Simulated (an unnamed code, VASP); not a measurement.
# The cost of calculations on SrCa3Ti4O12

The system is a periodic cell of composition SrCa3Ti4O12. A run at the HSE06 level (40 atoms, 1×1×1 k mesh) took 16 min in VASP, with 1 MPI rank on an Intel Xeon.

Starting cell: 40 atoms, edges of 7.708 Å, angles of 90°, 11.45 Å³ per atom. Relaxation of the atoms and part of the cell, run with the unnamed code. Further output: populations. Settings: plane waves to 420 eV with PAW; a 1×1×1 shifted k mesh; no spin polarisation; symmetry off; PBEsol. Result: relaxed volume 11.29 Å³/atom, gap 3.05 eV.

Another cell: 40 atoms, space group Cc, edges of 7.672 Å, angles of 90°, 11.29 Å³ per atom. Single point with forces and stress, run with VASP 6.6.1. Settings: plane waves to 520 eV with PAW (Ca_sv, O, Sr_sv, Ti_sv); a 1×1×1 k mesh; no spin polarisation. HSE06 (PRECFOCK = Fast) took 16 min with 1 MPI rank on an Intel Xeon. Result: gap 3.86 eV, pressure 1.9 GPa, largest force 1.978 eV/Å.

The forces show that the atoms are well away from equilibrium. The time of HSE06 includes a first step with PBE, which took 3.0 min.

Each step of the HSE06 run was launched with `mpirun -np 1 vasp_gam > vasp.out`.

Times are wall-clock times, each measured once on a host shared with other jobs, which makes it rough. The unnamed code was a development build of December 2026. Gaps are read on the k mesh, which can miss the band edges. The 1×1×1 mesh is coarse, and a denser one would cost more. The results hold for the settings shown, and need not be converged.
